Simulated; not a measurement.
What r²SCAN and CCSD(T) cost for C4H11BSSi

C4H11BSSi (SMILES CBC1C[SiH2]SC1) has 18 atoms, and is taken here as neutral and with spin multiplicity 1. A run at the CCSD(T)/def2-SVP level (161 basis functions) needed 50 s, on 4 threads of an Arm Neoverse V1.

Neighbour distances include: Si–S 2.15 Å, C–S 1.86 Å, Si–C 1.91 Å, C–C 1.52 to 1.56 Å. Single points, run with an electronic-structure code. Each one ran with 4 threads of an Arm Neoverse V1.

Method   Basis                       Energy (hartree)  Correlation energy (hartree)  Wall time  Notes
MP2      def2-TZVPP (393 functions)  −870.22611        −1.08824                      17 s       15 frozen orbitals
CCSD(T)  def2-SVP (161 functions)    −869.69621        −0.99586                      50 s       15 frozen orbitals

No cost ratio is given, since the runs differ in settings.

Another geometry was used too. Neighbour distances include: Si–S 2.14 Å, C–S 1.84 Å, Si–C 1.91 Å, C–C 1.52 to 1.54 Å. Single point, computed with an electronic-structure code. Settings: def2-SVP (161 functions); no search from other starts. r²SCAN-D4 took 3.3 s on 4 threads of an Arm Neoverse V1. Result: energy −871.08479 hartree.

The CCSD(T)/def2-SVP run was launched with:
    dft run input.yaml --threads 4 --pin off --max-ram 7830MiB --events-out events.jsonl --progress --plain --runs-dir runs

Each time is the wall time of a single run on a shared host, where other jobs can slow it. The program was a development build of December 2026, and later builds may differ in speed. Unless noted, its times include a search for a lower state from other starts. Results belong to these settings; their convergence is not shown here.
